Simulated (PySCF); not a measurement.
# Timings for CH7NO2Si2: BP86, B2PLYP and more

CH7NO2Si2 (SMILES NC(=O)[SiH2]O[SiH3]) has 13 atoms, and is taken here as neutral and with spin multiplicity 1. A run at the B2PLYP/3-21G level (76 basis functions) took 47 s in PySCF, on 1 thread of an Intel Xeon at 2.5 GHz (Skylake/Cascade Lake). Every run below took under five minutes.

Neighbour distances include: Si–O 1.63 Å, Si–C 1.92 Å, C–O 1.22 Å, C–N 1.35 Å. Single points, computed with PySCF 2.14.0. Each run used 1 thread of an Intel Xeon at 2.5 GHz (Skylake/Cascade Lake).

| Method | Basis | Energy (hartree) | HOMO–LUMO gap (eV) | Dipole (D) | Wall time | Notes |
| --- | --- | --- | --- | --- | --- | --- |
| BP86 | 6-311G** (166 functions) | −826.71906 | 4.28 | 3.72 | 3.5 min | also forces |
| HF | def2-SVP (127 functions) | −823.70384 | 14.11 | 4.35 | 46 s | also forces |
| B3LYP | 6-31G* (112 functions) | −826.57739 | 6.16 | 3.85 | 2.2 min | Cartesian functions; also forces |
| PBE0 | def2-SVP (127 functions) | −825.69193 | 6.82 | 3.84 | 2.3 min | also forces |
| B2PLYP | 3-21G (76 functions) | −821.53819 | – | – | 47 s | 14 frozen orbitals |

With matching settings and hardware, PBE0/def2-SVP took about 3.0 times as long as HF/def2-SVP. No ratio to HF/def2-SVP is drawn for B3LYP/6-31G* or B2PLYP/3-21G, since the runs differ in settings.

The B2PLYP/3-21G run was launched with `OMP_NUM_THREADS=1 python job.py`.

Each time is the wall time of a single run on a shared host, where other jobs can slow it. Results belong to these settings; their convergence is not shown here.
